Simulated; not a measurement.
C2H4AlO: results and run times by method

C2H4AlO (SMILES C=C[O][AlH]) has 8 atoms, and is taken here as neutral and with spin multiplicity 2. A run at the r²SCAN-D4/def2-SVP level (80 basis functions) finished in 3.9 s, on 2 threads of an Intel Xeon at 2.5 GHz (Skylake/Cascade Lake). Every run below took under ten seconds.

Neighbour distances include: Al–O 1.66 Å, C–O 1.35 Å, C–C 1.32 Å, Al–H 1.58 Å. Single points, computed with an electronic-structure code. Settings: unrestricted. Each one ran with 2 threads of an Intel Xeon at 2.5 GHz (Skylake/Cascade Lake).

Method     Basis                    Energy (hartree)  Wall time  Notes
r²SCAN-D4  def2-SVP (80 functions)  −395.92975        3.9 s      no search from other starts
HF         STO-3G (28 functions)    −389.90673        1.0 s

No cost ratio is given, since the runs differ in settings. ⟨S²⟩ of the unrestricted determinant reaches 0.93, against 0.75 for a pure spin state.

The r²SCAN-D4/def2-SVP run was launched with:
    dft run input.yaml --threads 2 --pin off --max-ram 4350MiB --events-out events.jsonl --progress --plain --runs-dir runs

Times are wall-clock times, each measured once on a shared host, where other jobs can slow it. The times of the program are those of a development build of December 2026. Unless noted, its times include a search for a lower state from other starts. The results hold for the settings shown, and need not be converged.
